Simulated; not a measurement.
What PBE and r²SCAN cost for TiFe

The system is a crystal of composition TiFe. A run at the r²SCAN level (4 atoms, 12×12×6 k mesh) finished in 83 s, on 1 thread of an Arm Neoverse V2. Every run below took under five minutes.

Starting cell: 4 atoms, space group P6_3/mmc, edges of 3.590, 3.590 and 5.110 Å, angles of 90°, 90° and 120°, 14.26 Å³ per atom. Relaxation of cell and atoms, computed with an electronic-structure code. Further output: populations. Settings: plane waves to 420 eV with PAW; a 6×6×4 k mesh; spin-polarised. PBE took 2.1 min on 1 thread of an Arm Neoverse V2. Result: relaxed volume 13.49 Å³/atom, no gap, net moment 0.77 μB.

Another cell: 4 atoms, space group P6_3/mmc, edges of 2.887, 2.887 and 7.543 Å, angles of 90°, 90° and 120°, 13.61 Å³ per atom. Single point with forces, stress and populations, computed with an electronic-structure code. Settings: plane waves to 500 eV with PAW; a 12×12×6 k mesh; spin-polarised. r²SCAN took 83 s on 1 thread of an Arm Neoverse V2. Result: no gap, pressure 4.5 GPa, net moment 2.11 μB.

The r²SCAN run was launched with:
    dft run input.yaml --threads 1 --pin off --max-ram 2560MiB --backend cpu --events-out ev --progress --plain --runs-dir out

Each time is the wall time of a single run on a shared host, where other jobs can slow it. The times of the program are those of a development build of December 2026. With spin, its times can include a search for a lower state. Some runs may not have reached the lowest state. Results belong to these settings; their convergence is not shown here.
